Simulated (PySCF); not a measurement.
# C6H11NO4S: results and run times by method

C6H11NO4S (SMILES CS(=O)(=O)C=CC(=O)NCCO) has 23 atoms, and is taken here as neutral and with spin multiplicity 1. An NMR calculation at the B3LYP/pcSseg-1 level (266 basis functions) needed 96 s in PySCF, on 1 thread of an AMD EPYC 9R14 (Zen 4). Every run below took under five minutes.

Neighbour distances include: S–O 1.44 Å, C–S 1.79 to 1.81 Å, C–O 1.21 to 1.41 Å, C–N 1.35 to 1.44 Å. NMR calculations, run with PySCF 2.14.0 (with in-house routines). Settings: pcSseg-1 (266 functions); density fitting. Hardware for each run: 1 thread of an AMD EPYC 9R14 (Zen 4).
- PBE: 2.3 min; mean C shielding 79.9 ppm, mean H shielding 27.71 ppm, HOMO–LUMO gap 3.40 eV
- B3LYP: 96 s; mean C shielding 77.3 ppm, mean H shielding 27.92 ppm, HOMO–LUMO gap 5.39 eV
- PBE0: 97 s; mean C shielding 83.5 ppm, mean H shielding 27.79 ppm, HOMO–LUMO gap 5.81 eV

No ratio to PBE is drawn for B3LYP or PBE0, because of possibly different loads on the hosts. A busy host probably lengthened the runs of PBE, B3LYP and PBE0.

Times are wall-clock times, each measured once on a shared host, where other jobs can slow it. Results belong to these settings; their convergence is not shown here.
